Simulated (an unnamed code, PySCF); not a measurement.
# The cost of calculations on C3H9BO3Si

C3H9BO3Si (SMILES [SiH3]OC1CCOBO1) has 17 atoms, and is taken here as neutral and with spin multiplicity 1. A run at the CCSD(T)/def2-SVP level (161 basis functions) took 70 s in the unnamed code, on 2 threads of an Intel Xeon at 2.7 GHz.

Neighbour distances include: Si–O 1.68 Å, C–O 1.38 to 1.41 Å, B–O 1.35 to 1.37 Å, C–C 1.51 to 1.52 Å. NMR calculations, run with PySCF 2.14.0 (with in-house routines). Settings: pcSseg-1 (188 functions); density fitting. Each run used 1 thread of an Arm Neoverse N1.
- PBE: mean C shielding 113.3 ppm, mean H shielding 27.14 ppm, HOMO–LUMO gap 6.10 eV
- PBE0 (continuum solvent, chloroform; also field gradients): mean C shielding 120.2 ppm, mean H shielding 27.28 ppm, HOMO–LUMO gap 8.56 eV

Another geometry was used too. Neighbour distances include: Si–O 1.68 Å, C–O 1.39 to 1.42 Å, B–O 1.35 to 1.37 Å, C–C 1.51 to 1.52 Å. Single points, run with the unnamed code. Each one ran with 2 threads of an Intel Xeon at 2.7 GHz.
- MP2 (def2-TZVPP, 385 functions; 12 frozen orbitals): 21 s; energy −658.76695 hartree, correlation energy −1.41997 hartree
- CCSD(T) (def2-SVP, 161 functions; 12 frozen orbitals): 70 s; energy −658.05043 hartree, correlation energy −1.23845 hartree

No ratio is drawn from the two times, since the runs differ in settings.

Another geometry was used too. Neighbour distances include: Si–O 1.64 Å, C–O 1.37 to 1.41 Å, B–O 1.35 to 1.36 Å, C–C 1.53 Å. Single point, run with the unnamed code. Settings: def2-SVP (161 functions); no search from other starts. r²SCAN-D4 took 5.7 s on 2 threads of an Intel Xeon at 2.7 GHz. Result: energy −659.26843 hartree.

The CCSD(T)/def2-SVP run was launched with `dft run input.yaml --threads 2 --pin off --max-ram 5220MiB --events-out events.jsonl --progress --plain --runs-dir runs`.

Each time is the wall time of a single run on a host shared with other jobs, which makes it rough. The unnamed code was a development build of December 2026, and later builds may differ in speed. Unless noted, its times include a search for a lower state from other starts. The results hold for the settings shown, and need not be converged.
